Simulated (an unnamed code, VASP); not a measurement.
# Timings for FeN2: r²SCAN

The system is a crystal of composition FeN2. A run at the r²SCAN level (6 atoms, 4×4×8 k mesh) finished in 69 s in the unnamed code, on 1 thread of an Arm Neoverse V1.

Starting cell: 6 atoms, space group Pnnm, edges of 3.792, 4.527 and 2.506 Å, angles of 90°, 7.17 Å³ per atom. Relaxation of cell and atoms, computed with VASP 6.6.1. Settings: plane waves to 600 eV with PAW (Fe, N); a 10×8×14 k mesh; no spin polarisation; LDA. Result: relaxed volume 7.21 Å³/atom, no gap.

A busy host probably lengthened the run of LDA.

Another cell: 6 atoms, space group Pnnm, edges of 4.497, 5.067 and 2.444 Å, angles of 90°, 9.28 Å³ per atom. Single point with forces, stress and populations, computed with the unnamed code. Settings: plane waves to 500 eV with PAW; a 4×4×8 k mesh; spin-polarised. r²SCAN took 69 s on 1 thread of an Arm Neoverse V1. Result: no gap, pressure −33.6 GPa, largest force 1.242 eV/Å, net moment 2.49 μB.

The forces show that the atoms are well away from equilibrium.

The r²SCAN run was launched with `dft run input.yaml --threads 1 --pin off --max-ram 2560MiB --backend cpu --events-out ev --progress --plain --runs-dir out`.

Each time is the wall time of a single run on a shared host, where other jobs can slow it. The unnamed code was a development build of December 2026, and later builds may differ in speed. Some runs may not have reached the lowest state. The results hold for the settings shown, and need not be converged.
